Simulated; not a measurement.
# What r²SCAN and CCSD(T) cost for C2H4Li2O

C2H4Li2O has 9 atoms, and is taken here as neutral and with spin multiplicity 1. A run at the CCSD(T)/def2-TZVP level (145 basis functions) finished in 14 s, on 1 thread of an AMD EPYC 9B45 (Zen 5). Every run below took under a minute.

Neighbour distances include: C–O 1.34 Å, C–C 1.34 Å, Li–O 1.79 Å, Li–Li 2.32 Å. Single points, run with an electronic-structure code. Each run used 1 thread of an AMD EPYC 9B45 (Zen 5).
- PBE0 (def2-TZVPD, 184 functions; also forces): 2.8 s; energy −168.77421 hartree, HOMO–LUMO gap 5.58 eV, dipole 0.66 D
- CCSD(T) (def2-TZVP, 145 functions; 3 frozen orbitals): 14 s; energy −168.63886 hartree, correlation energy −0.70742 hartree

No cost ratio is given, since the runs differ in settings.

Another geometry was used too. Neighbour distances include: C–O 1.32 Å, C–C 1.33 Å, Li–O 1.77 to 1.81 Å, Li–Li 2.23 Å. Single point, computed with an electronic-structure code. Settings: def2-SVP (80 functions); no search from other starts. r²SCAN-D4 took 0.88 s on 1 thread of an AMD EPYC 9B45 (Zen 5). Result: energy −168.70654 hartree.

The CCSD(T)/def2-TZVP run was launched with `dft run input.yaml --threads 1 --pin off --max-ram 2610MiB --events-out events.jsonl --progress --plain --runs-dir runs`.

Times are wall-clock times, each measured once on a shared host, where other jobs can slow it. The program was a development build of December 2026, and later builds may differ in speed. Unless noted, its times include a search for a lower state from other starts. The results hold for the settings shown, and need not be converged.
